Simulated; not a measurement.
# The cost of calculations on CH2BOZn

CH2BOZn has 6 atoms, and is taken here as neutral and with spin multiplicity 2. A run at the r²SCAN-D4/def2-SVP level (83 basis functions) took 2.2 s, on 2 threads of an Arm Neoverse V2.

Neighbour distances: Zn–B 2.31 Å, C–O 1.17 Å, B–C 1.44 Å, B–H 1.18 Å. Single points, run with an electronic-structure code. Settings: unrestricted. Hardware for each run: 2 threads of an Arm Neoverse V2.

| Method | Basis | Energy (hartree) | Wall time | Notes |
| --- | --- | --- | --- | --- |
| r²SCAN-D4 | def2-SVP (83 functions) | −1918.28295 | 2.2 s | no search from other starts |
| HF | STO-3G (35 functions) | −1894.18754 | 1.8 s |  |

No ratio is drawn from the two times, since the runs differ in settings. ⟨S²⟩ of the unrestricted determinant reaches 1.76, against 0.75 for a pure spin state.

The r²SCAN-D4/def2-SVP run was launched with `dft run input.yaml --threads 2 --pin off --max-ram 4350MiB --events-out events.jsonl --progress --plain --runs-dir runs`.

Each time is the wall time of a single run on a shared host, where other jobs can slow it. The times of the program are those of a development build of December 2026. Unless noted, its times include a search for a lower state from other starts. The results hold for the settings shown, and need not be converged.
